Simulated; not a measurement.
# Lu2IrZn at 2 levels of theory: results, times and hardware

The system is a crystal of composition Lu2IrZn. A relaxation of cell and atoms at the r²SCAN level (4 atoms, 12×12×12 k mesh) took 4.0 min, on 1 thread of an Intel Xeon Platinum 8259CL (Cascade Lake). Every run below took under five minutes.

Starting cell: 4 atoms, space group Fm-3m, edges of 4.833 Å, angles of 60°, 19.95 Å³ per atom. Relaxations of cell and atoms, computed with an electronic-structure code. Settings: a 12×12×12 k mesh; no spin polarisation.
- PBE (plane waves to 420 eV with PAW): 1.7 min on 1 thread of an Arm Neoverse V1; relaxed volume 19.87 Å³/atom, no gap
- r²SCAN (plane waves to 500 eV with PAW): 4.0 min on 1 thread of an Intel Xeon Platinum 8259CL (Cascade Lake); relaxed volume 19.40 Å³/atom, no gap

No ratio is drawn from the two times, since the runs differ in hardware and settings.

The r²SCAN run was launched with `dft run input.yaml --threads 1 --pin off --max-ram 2560MiB --backend cpu --events-out ev --progress --plain --runs-dir out`.

Times are wall-clock times, each measured once on a host shared with other jobs, which makes it rough. The times of the program are those of a development build of December 2026. The results hold for the settings shown, and need not be converged.
